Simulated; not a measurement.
# The cost of calculations on Ge2Si

Ge2Si has 3 atoms, and is taken here with a charge of +1 and with spin multiplicity 2. A run at the CCSDT(Q)/cc-pVTZ level (120 basis functions) took 55 s, on one NVIDIA H100 GPU and 2 threads of an AMD EPYC 7R13 (Zen 3).

Neighbour distances: Ge–Ge 2.45 Å, Ge–Si 2.35 Å. Single points, computed with an electronic-structure code. Settings: cc-pVTZ (120 functions).

| Method | Energy (hartree) | Correlation energy (hartree) | Wall time | Hardware | Notes |
| --- | --- | --- | --- | --- | --- |
| LDA | −4435.78500 | – | 8.0 s | 1 × NVIDIA H100 + 2 threads, AMD EPYC 7R13 (Zen 3) | unrestricted |
| PBE | −4442.47916 | – | 8.0 s | 1 × NVIDIA H100 + 2 threads, AMD EPYC 7R13 (Zen 3) | unrestricted |
| r²SCAN | −4443.19660 | – | 15 s | 1 × NVIDIA H100 + 2 threads, AMD EPYC 7R13 (Zen 3) | unrestricted; also forces |
| HF | −4439.44255 | – | 57 s | 1 thread, AMD EPYC 7R13 (Zen 3) | unrestricted |
| B3LYP | −4443.35039 | – | 6.0 s | 1 × NVIDIA H100 + 2 threads, AMD EPYC 7R13 (Zen 3) | unrestricted |
| PBE0 | −4442.59878 | – | 7.0 s | 1 × NVIDIA H100 + 2 threads, AMD EPYC 7R13 (Zen 3) | unrestricted; also forces |
| ωB97M-V | −4442.99601 | – | 18 s | 1 × NVIDIA H100 + 2 threads, AMD EPYC 7R13 (Zen 3) | unrestricted; also forces |
| B2PLYP | −4442.30053 | – | 7.5 s | 1 × NVIDIA H100 + 2 threads, AMD EPYC 7R13 (Zen 3) | 33 frozen orbitals; unrestricted |
| RPA@PBE | −4439.84583 | −0.46463 | 7.0 s | 1 × NVIDIA H100 + 2 threads, AMD EPYC 7R13 (Zen 3) | 33 frozen orbitals; unrestricted |
| CCSD(T) | −4439.72750 | −0.32099 | 26 s | 1 × NVIDIA H100 + 2 threads, AMD EPYC 7R13 (Zen 3) | 33 frozen orbitals; restricted open-shell; also forces |
| CCSDT(Q) | −4439.73168 | −0.28913 | 55 s | 1 × NVIDIA H100 + 2 threads, AMD EPYC 7R13 (Zen 3) | 33 frozen orbitals; unrestricted |

No ratio to PBE is drawn for the higher levels, because of different settings or searches for a lower state. ⟨S²⟩ of the unrestricted determinant reaches 1.82, against 0.75 for a pure spin state. The T1 diagnostic reaches 0.085, so coupled cluster is less dependable here than usual.

The CCSDT(Q) run was launched with `dft run in.yaml --threads 2 --pin off --events-out ev --progress --plain --max-ram 24576MiB --backend cuda --devices 0, --max-vram 18GiB`.

Times are wall-clock times, each measured once on a host shared with other jobs, which makes it rough. Other jobs may have used the GPU too. The program was a development build of December 2026, and later builds may differ in speed. Unless noted, its times include a search for a lower state from other starts. Results belong to these settings; their convergence is not shown here.
